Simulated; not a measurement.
# C2H7BNO: results and run times by method

C2H7BNO has 12 atoms, and is taken here with a charge of +1 and with spin multiplicity 1. A run at the CCSD(T)/x2c-TZVPPall level (253 basis functions) took 2.8 s, on one NVIDIA H100 GPU and 2 threads of an AMD EPYC 7R13 (Zen 3). Every run below took under a minute.

Neighbour distances include: C–N 1.44 Å, B–O 1.35 Å, B–N 1.40 Å, O–H 0.97 Å. Single point, run with an electronic-structure code. Settings: x2c-TZVPPall (253 functions); density fitting. CCSD(T) (5 frozen orbitals) took 2.8 s on one NVIDIA H100 GPU and 2 threads of an AMD EPYC 7R13 (Zen 3). Result: energy −234.70199 hartree, correlation energy −0.93935 hartree.

Another geometry was used too. Neighbour distances include: C–N 1.38 to 1.51 Å, B–O 1.25 Å, B–N 1.63 Å, O–H 0.98 Å. The geometry need not be a minimum. Single point with forces, computed with an electronic-structure code. Settings: x2c-TZVPPall (253 functions); density fitting. ωB97X-V took 10 s on 2 threads of an AMD EPYC 7R13 (Zen 3). Result: energy −235.03200 hartree.

The CCSD(T) run was launched with `dft run in.yaml --threads 2 --pin off --events-out ev --progress --plain --max-ram 32768MiB --backend cuda --devices 0, --max-vram 18GiB`.

Each time is the wall time of a single run on a host shared with other jobs, which makes it rough. Other jobs may have used the GPU too. The times of the program are those of a development build of December 2026. Unless noted, its times include a search for a lower state from other starts. The results hold for the settings shown, and need not be converged.
